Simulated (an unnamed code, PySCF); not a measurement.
# C3H5NS2Si at 4 levels of theory: results, times and hardware

C3H5NS2Si (SMILES N#CC1CS[SiH2]S1) has 12 atoms, and is taken here as neutral and with spin multiplicity 1. A run at the CCSD(T)/def2-SVP level (135 basis functions) finished in 12 s in the unnamed code, on 4 threads of an Arm Neoverse V2.

Neighbour distances include: Si–S 2.16 to 2.17 Å, C–S 1.84 to 1.87 Å, C–N 1.16 Å, C–C 1.46 to 1.53 Å. Single points, run with the unnamed code. Each run used 4 threads of an Arm Neoverse V2.
- MP2 (def2-TZVPP, 320 functions; 19 frozen orbitals): 6.6 s; energy −1256.22726 hartree, correlation energy −1.13418 hartree
- CCSD(T) (def2-SVP, 135 functions; 19 frozen orbitals): 12 s; energy −1255.51720 hartree, correlation energy −1.00013 hartree

No ratio is drawn from the two times, since the runs differ in settings.

Another geometry was used too. Neighbour distances include: Si–S 2.17 to 2.23 Å, C–S 1.82 Å, C–N 1.13 Å, C–C 1.45 to 1.50 Å. The geometry need not be a minimum. NMR calculation, computed with PySCF 2.14.0 (with in-house routines). Settings: pcSseg-1 (165 functions); density fitting; PBE0. Result: mean C shielding 121.3 ppm, mean H shielding 26.77 ppm, HOMO–LUMO gap 6.46 eV.

Another geometry was used too. Neighbour distances include: Si–S 2.15 Å, C–S 1.83 to 1.85 Å, C–N 1.14 Å, C–C 1.44 to 1.52 Å. Single point, computed with the unnamed code. Settings: def2-SVP (135 functions); no search from other starts. r²SCAN-D4 took 1.8 s on 4 threads of an Arm Neoverse V2. Result: energy −1257.33446 hartree.

The CCSD(T)/def2-SVP run was launched with `dft run input.yaml --threads 4 --pin off --max-ram 7830MiB --events-out events.jsonl --progress --plain --runs-dir runs`.

Each time is the wall time of a single run on a host shared with other jobs, which makes it rough. The unnamed code was a development build of December 2026, and later builds may differ in speed. Unless noted, its times include a search for a lower state from other starts. Results belong to these settings; their convergence is not shown here.
